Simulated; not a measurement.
# C2H4BrF: results and run times by method

C2H4BrF (SMILES Br.C=CF) has 8 atoms, and is taken here as neutral and with spin multiplicity 1. A run at the r²SCAN-D4/def2-SVP level (94 basis functions) took 3.3 s, on 2 threads of an Intel Xeon at 2.5 GHz (Skylake/Cascade Lake).

Neighbour distances: C–F 1.35 Å, C–C 1.31 Å, Br–H 1.40 Å, C–H 1.07 to 1.08 Å. No bond of normal length joins C2H3F and HBr, which come within 2.18 Å. Single points, computed with an electronic-structure code. Each run used 2 threads of an Intel Xeon at 2.5 GHz (Skylake/Cascade Lake).
- r²SCAN-D4 (def2-SVP, 94 functions; no search from other starts): 3.3 s; energy −2752.03311 hartree
- HF (STO-3G, 37 functions): 0.79 s; energy −2719.76230 hartree

No cost ratio is given, since the runs differ in settings.

The r²SCAN-D4/def2-SVP run was launched with `dft run input.yaml --threads 2 --pin off --max-ram 4350MiB --events-out events.jsonl --progress --plain --runs-dir runs`.

Each time is the wall time of a single run on a host shared with other jobs, which makes it rough. The program was a development build of December 2026, and later builds may differ in speed. Unless noted, its times include a search for a lower state from other starts. The results hold for the settings shown, and need not be converged.
